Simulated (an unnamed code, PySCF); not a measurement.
# The cost of calculations on C2F2S

C2F2S (SMILES FC(F)=C=S) has 5 atoms, and is taken here as neutral and with spin multiplicity 1. A run at the CCSD(T)/def2-TZVP level (161 basis functions) took 42 s in the unnamed code, on 2 threads of an Arm Neoverse V1.

Neighbour distances: C–S 1.56 Å, C–F 1.33 Å, C–C 1.31 Å. Single points, computed with the unnamed code. Each one ran with 2 threads of an Arm Neoverse V1.

| Method | Basis | Energy (hartree) | Correlation energy (hartree) | HOMO–LUMO gap (eV) | Dipole (D) | Wall time | Notes |
| --- | --- | --- | --- | --- | --- | --- | --- |
| PBE0 | def2-TZVPD (200 functions) | −673.71581 | – | 3.20 | 0.73 | 4.5 s | also forces |
| CCSD(T) | def2-TZVP (161 functions) | −673.19152 | −1.01692 | – | – | 42 s | 9 frozen orbitals |

No ratio is drawn from the two times, since the runs differ in settings.

Another geometry was used too. Neighbour distances: C–S 1.55 Å, C–F 1.34 Å, C–C 1.31 Å. Single point with forces, computed with PySCF 2.14.0. Settings: pc-2 (154 functions), MP2 (9 frozen orbitals). Result: energy −673.09661 hartree, correlation energy −0.93107 hartree.

Neighbour distances: C–S 1.55 Å, C–F 1.34 Å, C–C 1.31 Å. Single point, computed with the unnamed code. Settings: def2-SVP (74 functions); no search from other starts. r²SCAN-D4 took 1.1 s on 2 threads of an Arm Neoverse V1. Result: energy −673.51168 hartree.

The CCSD(T)/def2-TZVP run was launched with `dft run input.yaml --threads 2 --pin off --max-ram 4350MiB --events-out events.jsonl --progress --plain --runs-dir runs`.

Times are wall-clock times, each measured once on a host shared with other jobs, which makes it rough. The times of the unnamed code are those of a development build of December 2026. Unless noted, its times include a search for a lower state from other starts. The results hold for the settings shown, and need not be converged.
